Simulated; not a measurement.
# HBr2: results and run times by method

HBr2 has 3 atoms, and is taken here with a charge of −1 and with spin multiplicity 1. A run at the CCSD(T)/def2-TZVPPD level (131 basis functions) took 6.0 s, on 2 threads of an Intel Xeon Platinum 8488C (Sapphire Rapids). Every run below took under ten seconds.

Neighbour distances: Br–H 1.71 Å. Single points, run with an electronic-structure code. Each run used 2 threads of an Intel Xeon Platinum 8488C (Sapphire Rapids).

| Method | Basis | Energy (hartree) | Correlation energy (hartree) | HOMO–LUMO gap (eV) | Wall time | Notes |
| --- | --- | --- | --- | --- | --- | --- |
| BLYP-D4 | def2-TZVPPD (131 functions) | −5149.08776 | – | – | 1.0 s |  |
| PBE-D4 | def2-TZVPPD (131 functions) | −5148.26245 | – | – | 0.75 s |  |
| B97M-V | def2-TZVPPD (131 functions) | −5148.10481 | – | – | 2.6 s |  |
| r²SCAN-D4 | def2-TZVPPD (131 functions) | −5149.00555 | – | – | 1.5 s |  |
| HF | STO-3G (37 functions) | −5089.82990 | – | – | 0.10 s |  |
| HSE06-D4 | def2-TZVPPD (131 functions) | −5148.44756 | – | – | 1.4 s |  |
| PBE0-D4 | def2-TZVPPD (131 functions) | −5148.43877 | – | 6.32 | 1.3 s |  |
| ωB97M-V | def2-TZVPPD (131 functions) | −5148.73697 | – | – | 3.6 s |  |
| B2PLYP | def2-TZVPPD (131 functions) | −5148.26541 | – | – | 1.9 s | 18 frozen orbitals |
| MP2 | def2-QZVPPD (229 functions) | −5146.83428 | −1.22965 | – | 5.5 s | 18 frozen orbitals |
| CCSD(T) | def2-TZVPPD (131 functions) | −5146.12960 | −0.62231 | – | 6.0 s | 18 frozen orbitals |

With matching settings and hardware, ωB97M-V/def2-TZVPPD took about 3.6 times as long as BLYP-D4/def2-TZVPPD, B2PLYP/def2-TZVPPD about 1.9 times and CCSD(T)/def2-TZVPPD about 6.0 times. No ratio to BLYP-D4/def2-TZVPPD is drawn for MP2/def2-QZVPPD, since the runs differ in settings.

The CCSD(T)/def2-TZVPPD run was launched with `dft run in.yaml --threads 2 --pin off --events-out ev --progress --plain --max-ram 5222MiB`.

Times are wall-clock times, each measured once on a shared host, where other jobs can slow it. The times of the program are those of a development build of December 2026. Unless noted, its times include a search for a lower state from other starts. Results belong to these settings; their convergence is not shown here.
